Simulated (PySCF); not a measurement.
C7H4Br2O at 2 levels of theory: results, times and hardware

C7H4Br2O (SMILES O=C(Br)c1ccccc1Br) has 14 atoms, and is taken here as neutral and with spin multiplicity 1. An NMR calculation at the PBE0/pcSseg-1 level (238 basis functions) needed 46 s in PySCF, on 1 thread of an AMD EPYC 7R43 (Zen 3). Every run below took under five minutes.

Neighbour distances: C–Br 1.88 to 1.98 Å, C–O 1.18 Å, C–C 1.39 to 1.49 Å, C–H 1.09 Å. NMR calculations, run with PySCF 2.14.0 (with in-house routines). Settings: pcSseg-1 (238 functions); density fitting. Hardware for each run: 1 thread of an AMD EPYC 7R43 (Zen 3).

Method  Mean C shielding (ppm)  Mean H shielding (ppm)  HOMO–LUMO gap (eV)  Wall time  Notes
PBE     35.5                    23.36                   3.21                62 s
PBE0    37.8                    23.16                   5.14                46 s       continuum solvent, cyclohexane

No cost ratio is given, since the runs differ in settings.

Times are wall-clock times, each measured once on a host shared with other jobs, which makes it rough. Results belong to these settings; their convergence is not shown here.
